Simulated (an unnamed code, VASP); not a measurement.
# PbF2: results and run times by method

The system is a crystal of composition PbF2. A relaxation of cell and atoms at the r²SCAN+rVV10 level (6 atoms, 6×6×6 k mesh) needed 55 s in the unnamed code, on 2 threads of an Intel Xeon Platinum 8259CL (Cascade Lake).

Starting cell: 6 atoms, space group P4/mmm, edges of 5.130 Å, angles of 113.6°, 113.5° and 101.6°, 17.08 Å³ per atom. Relaxation of cell and atoms, computed with the unnamed code. Settings: plane waves to 500 eV with PAW; a 6×6×6 k mesh; no spin polarisation. r²SCAN+rVV10 took 55 s on 2 threads of an Intel Xeon Platinum 8259CL (Cascade Lake). Result: relaxed volume 17.01 Å³/atom, gap 2.38 eV.

Starting cell: 3 atoms, space group P4/mmm, edges of 3.291, 3.291 and 6.492 Å, angles of 90°, 23.43 Å³ per atom. Relaxation of cell and atoms, run with VASP 6.6.1. Settings: plane waves to 600 eV with PAW (F, Pb_d); an 8×8×4 k mesh; no spin polarisation; PBE with 1 MPI rank on an Intel Xeon Platinum 8488C (Sapphire Rapids). Result: relaxed volume 21.52 Å³/atom, gap 2.96 eV.

The r²SCAN+rVV10 run was launched with `dft run input.yaml --threads 2 --pin off --max-ram 2211MiB --backend cpu --events-out ev --progress --plain --runs-dir out`.

Each time is the wall time of a single run on a host shared with other jobs, which makes it rough. The unnamed code was a development build of December 2026, and later builds may differ in speed. Gaps are read on the k mesh, which can miss the band edges. The results hold for the settings shown, and need not be converged.
